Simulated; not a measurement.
# Timings for SiH2I: PBE, CCSD(T) and more

SiH2I has 4 atoms, and is taken here with a charge of −1 and with spin multiplicity 1. A run at the CCSD(T)/def2-TZVPPD level (141 basis functions) needed 9.0 s, on 2 threads of an Arm Neoverse V1. Every run below took under ten seconds.

Neighbour distances: Si–I 2.67 Å, Si–H 1.54 Å. Single points, run with an electronic-structure code. Settings: def2-TZVPPD (141 functions); core potential. Hardware for each run: 2 threads of an Arm Neoverse V1.

| Method | Energy (hartree) | Correlation energy (hartree) | HOMO–LUMO gap (eV) | Wall time | Notes |
| --- | --- | --- | --- | --- | --- |
| PBE-D4 | −588.30969 | – | – | 1.4 s |  |
| r²SCAN-D4 | −588.55826 | – | – | 3.1 s |  |
| B3LYP-D4 | −588.59914 | – | – | 2.3 s |  |
| PBE0-D4 | −588.36333 | – | 4.04 | 1.9 s |  |
| ωB97M-V | −588.42683 | – | – | 7.5 s |  |
| CCSD(T) | −587.45173 | −0.64399 | – | 9.0 s | 9 frozen orbitals |

At the same numerical settings on the same kind of machine, r²SCAN-D4 took about 2.2 times as long as PBE-D4, ωB97M-V about 5.4 times and CCSD(T) about 6.4 times.

The CCSD(T) run was launched with `dft run in.yaml --threads 2 --pin off --events-out ev --progress --plain --max-ram 4352MiB`.

Times are wall-clock times, each measured once on a host shared with other jobs, which makes it rough. The program was a development build of December 2026, and later builds may differ in speed. Unless noted, its times include a search for a lower state from other starts. Results belong to these settings; their convergence is not shown here.
